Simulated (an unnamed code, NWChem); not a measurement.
# CH4ClGe at 4 levels of theory: results, times and hardware

CH4ClGe (SMILES Cl[CH2][GeH2]) has 7 atoms, and is taken here as neutral and with spin multiplicity 2. A run at the CCSD(T)/def2-SVP level (84 basis functions) finished in 35 s in the unnamed code, on 1 thread of an Intel Xeon at 2.5 GHz (Skylake/Cascade Lake).

Neighbour distances: Ge–C 1.99 Å, C–Cl 1.81 Å, Ge–H 1.55 Å, C–H 1.10 Å. Single points, computed with the unnamed code. Settings: unrestricted. Hardware for each run: 1 thread of an Intel Xeon at 2.5 GHz (Skylake/Cascade Lake).
- MP2 (def2-TZVPP, 177 functions; 15 frozen orbitals): 16 s; energy −2575.65425 hartree, correlation energy −0.60490 hartree
- CCSD(T) (def2-SVP, 84 functions; 15 frozen orbitals): 35 s; energy −2575.12034 hartree, correlation energy −0.53989 hartree

No ratio is drawn from the two times, since the runs differ in settings.

Another geometry was used too. Neighbour distances: Ge–C 2.04 Å, C–Cl 1.76 Å, Ge–H 1.56 to 1.57 Å, C–H 1.09 Å. Single points with forces, run with NWChem 7.3.0. Settings: def2-SVP (84 functions); unrestricted. Hardware for each run: 1 thread of an Intel Xeon Platinum 8488C (Sapphire Rapids).
- HF: energy −2574.57095 hartree, dipole 1.92 D
- PBE0: energy −2576.75414 hartree, dipole 1.50 D

The CCSD(T)/def2-SVP run was launched with `dft run input.yaml --threads 1 --pin off --max-ram 2610MiB --events-out events.jsonl --progress --plain --runs-dir runs`.

Each time is the wall time of a single run on a shared host, where other jobs can slow it. The unnamed code was a development build of December 2026, and later builds may differ in speed. Unless noted, its times include a search for a lower state from other starts. Results belong to these settings; their convergence is not shown here.
